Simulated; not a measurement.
# SnSi2H2Cl: results and run times by method

SnSi2H2Cl (SMILES [SiH2+][Sn]#[Si]Cl) has 6 atoms, and is taken here with a charge of +1 and with spin multiplicity 1. A run at the r²SCAN-D4/def2-SVP level (90 basis functions) took 3.6 s, on 1 thread of an Arm Neoverse V2. Every run below took under ten seconds.

Neighbour distances: Sn–Si 2.58 to 2.76 Å, Si–Cl 2.02 Å, Si–H 1.48 Å. Single points, run with an electronic-structure code. Each run used 1 thread of an Arm Neoverse V2.
- r²SCAN-D4 (def2-SVP, 90 functions; no search from other starts; core potential): 3.6 s; energy −1254.05785 hartree, HOMO–LUMO gap 1.15 eV
- HF (STO-3G, 56 functions): 1.3 s; energy −6990.05432 hartree

No ratio is drawn from the two times, since the runs differ in settings.

The r²SCAN-D4/def2-SVP run was launched with `dft run input.yaml --threads 1 --pin off --max-ram 2610MiB --events-out events.jsonl --progress --plain --runs-dir runs`.

Times are wall-clock times, each measured once on a host shared with other jobs, which makes it rough. The times of the program are those of a development build of December 2026. Unless noted, its times include a search for a lower state from other starts. The results hold for the settings shown, and need not be converged.
